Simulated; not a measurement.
# What r²SCAN and CCSD(T) cost for CNaSi

CNaSi has 3 atoms, and is taken here with a charge of −1 and with spin multiplicity 1. A run at the CCSD(T)/def2-TZVPPD level (120 basis functions) needed 8.1 s, on 2 threads of an Arm Neoverse V2.

Neighbour distances: Na–Si 2.97 Å, Si–C 1.70 Å, Na–C 2.22 Å. Single points, run with an electronic-structure code. Hardware for each run: 2 threads of an Arm Neoverse V2.

| Method | Basis | Energy (hartree) | Correlation energy (hartree) | HOMO–LUMO gap (eV) | Wall time | Notes |
| --- | --- | --- | --- | --- | --- | --- |
| PBE0 | def2-TZVPD (115 functions) | −489.53231 | – | 1.71 | 1.4 s | also forces |
| CCSD(T) | def2-TZVPPD (120 functions) | −489.03323 | −0.50553 | – | 8.1 s | 7 frozen orbitals |

No cost ratio is given, since the runs differ in settings.

Another geometry was used too. Neighbour distances: Na–Si 2.62 Å, Si–C 1.72 Å, Na–C 2.32 Å. Single point, computed with an electronic-structure code. Settings: def2-SVPD (62 functions); no search from other starts. r²SCAN-D4 took 0.88 s on 2 threads of an Arm Neoverse V2. Result: energy −489.52553 hartree.

The CCSD(T)/def2-TZVPPD run was launched with `dft run input.yaml --threads 2 --pin off --max-ram 4350MiB --events-out events.jsonl --progress --plain --runs-dir runs`.

Times are wall-clock times, each measured once on a shared host, where other jobs can slow it. The program was a development build of December 2026, and later builds may differ in speed. Unless noted, its times include a search for a lower state from other starts. The results hold for the settings shown, and need not be converged.
